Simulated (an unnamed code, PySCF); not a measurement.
# C4H10P2: results and run times by method

C4H10P2 (SMILES CC(C)(C)P=P) has 16 atoms, and is taken here as neutral and with spin multiplicity 1. A run at the CCSD(T)/def2-SVP level (142 basis functions) took 21 s in the unnamed code, on 4 threads of an Arm Neoverse V1.

Neighbour distances include: P–P 2.04 Å, C–P 1.92 Å, C–C 1.54 Å, P–H 1.43 Å. Single points, computed with the unnamed code. Each one ran with 4 threads of an Arm Neoverse V1.

| Method | Basis | Energy (hartree) | Correlation energy (hartree) | Wall time | Notes |
| --- | --- | --- | --- | --- | --- |
| MP2 | def2-TZVPP (348 functions) | −839.83284 | −1.01138 | 12 s | 14 frozen orbitals |
| CCSD(T) | def2-SVP (142 functions) | −839.35031 | −0.93394 | 21 s | 14 frozen orbitals |

No cost ratio is given, since the runs differ in settings.

Another geometry was used too. Neighbour distances include: P–P 2.02 Å, C–P 1.90 Å, C–C 1.53 Å, P–H 1.40 Å. NMR calculation with field gradients and a triplet excitation, run with PySCF 2.14.0 (with in-house routines). Settings: pcSseg-1 (166 functions); density fitting; PBE0. Result: mean C shielding 149.3 ppm, mean H shielding 29.28 ppm, HOMO–LUMO gap 4.29 eV.

Neighbour distances include: P–P 2.02 Å, C–P 1.90 Å, C–C 1.53 Å, P–H 1.40 Å. Single point, computed with the unnamed code. Settings: def2-SVP (142 functions); no search from other starts. r²SCAN-D4 took 2.1 s on 4 threads of an Arm Neoverse V1. Result: energy −840.65859 hartree.

The CCSD(T)/def2-SVP run was launched with `dft run input.yaml --threads 4 --pin off --max-ram 7830MiB --events-out events.jsonl --progress --plain --runs-dir runs`.

Times are wall-clock times, each measured once on a host shared with other jobs, which makes it rough. The times of the unnamed code are those of a development build of December 2026. Unless noted, its times include a search for a lower state from other starts. Results belong to these settings; their convergence is not shown here.
